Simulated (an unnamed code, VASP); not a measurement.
# The cost of calculations on Sn8O16

The system is a slab of composition Sn8O16. A run at the HSE06 level (24 atoms, 4×2×1 k mesh) took 13 s in the unnamed code, on one NVIDIA GB200 GPU and 8 threads of an Arm Neoverse V2.

Cell: 24 atoms, edges of 3.212, 6.744 and 25.730 Å, angles of 90°. Single points with forces, populations and analysis of states, computed with the unnamed code. Settings: a 4×2×1 k mesh; no spin polarisation. Each one ran with one NVIDIA GB200 GPU and 8 threads of an Arm Neoverse V2.

| Method | Basis | Gap (eV) | Largest force (eV/Å) | Wall time |
| --- | --- | --- | --- | --- |
| r²SCAN | PAW, 500 eV | 1.30 | 0.235 | 3.1 s |
| HSE06 | PAW, 420 eV | 2.24 | 0.481 | 13 s |

No ratio is drawn from the two times, since the runs differ in settings.

The cell is the same as above. Single points with forces and stress, run with VASP 6.6.1. Settings: plane waves to 520 eV with PAW (O, Sn_d); no spin polarisation.

| Method | k mesh | Gap (eV) | Largest force (eV/Å) | Hardware | Notes |
| --- | --- | --- | --- | --- | --- |
| PBEsol | 6×3×1 | 0.86 | 0.066 | 1 MPI rank, virtual AMD Turin | also fields on a grid |
| r²SCAN | 4×2×1 | 1.28 | 0.223 | 1 MPI rank, Intel Xeon (Emerald Rapids) |  |

Another structure of this composition, at the start: 24 atoms, edges of 3.194, 6.712 and 26.659 Å, angles of 90°. Relaxation of the atoms, run with the unnamed code. Settings: plane waves to 500 eV with PAW (an earlier set); a 7×4×1 k mesh; no spin polarisation. r²SCAN+rVV10 took 2.9 min on 4 threads of an Intel Xeon 6975P-C (Granite Rapids). Result: gap 1.45 eV.

The HSE06 run was launched with `dft run in.yaml --threads 8 --pin off --max-ram 118750MiB --runs-dir r --events-out ev --progress --plain --backend cuda --devices 0, --max-vram 170GiB`.

Times are wall-clock times, each measured once on a host shared with other jobs, which makes it rough. Other jobs may have used the GPU too. The times of the unnamed code are those of a development build of December 2026. Gaps lie between the cell's highest filled and lowest empty level on the k mesh. The results hold for the settings shown, and need not be converged.
